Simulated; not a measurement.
# The cost of calculations on FeN2H4

FeN2H4 has 7 atoms, and is taken here as neutral and with spin multiplicity 5, which need not be its ground state. A run at the CCSD(T)/def2-TZVP level (131 basis functions) took 96 s, on 2 threads of an Intel Xeon Platinum 8375C (Ice Lake), building on an earlier run. Every run below took under five minutes.

Neighbour distances: Fe–N 1.85 Å, N–H 1.01 Å. Single points, computed with an electronic-structure code. Settings: def2-TZVP (131 functions); unrestricted; no search from other starts; started from an earlier run. Hardware for each run: 2 threads of an Intel Xeon Platinum 8375C (Ice Lake).

| Method | Energy (hartree) | Correlation energy (hartree) | Wall time | Notes |
| --- | --- | --- | --- | --- |
| LDA | −1372.32043 | – | 3.0 s |  |
| PBE-D4 | −1375.33300 | – | 7.5 s |  |
| r²SCAN-D4 | −1375.62029 | – | 30 s | also forces |
| HF | −1373.73636 | – | 10 s | also forces |
| B3LYP-D4 | −1375.74161 | – | 12 s |  |
| PBE0-D4 | −1375.34617 | – | 10 s |  |
| ωB97M-V | −1375.56961 | – | 36 s |  |
| B2PLYP | −1375.39366 | – | 32 s | 7 frozen orbitals |
| RPA@PBE | −1374.98795 | −1.38362 | 20 s | 7 frozen orbitals |
| CCSD(T) | −1374.63775 | −0.90139 | 96 s | 7 frozen orbitals |

No ratio to PBE-D4 is drawn for the higher levels, because of different settings or a start from an earlier run.

The CCSD(T) run was launched with `dft run in.yaml --threads 2 --pin off --events-out ev --progress --plain --max-ram 4352MiB`.

Each time is the wall time of a single run on a shared host, where other jobs can slow it. The times of the program are those of a development build of December 2026. Results belong to these settings; their convergence is not shown here.
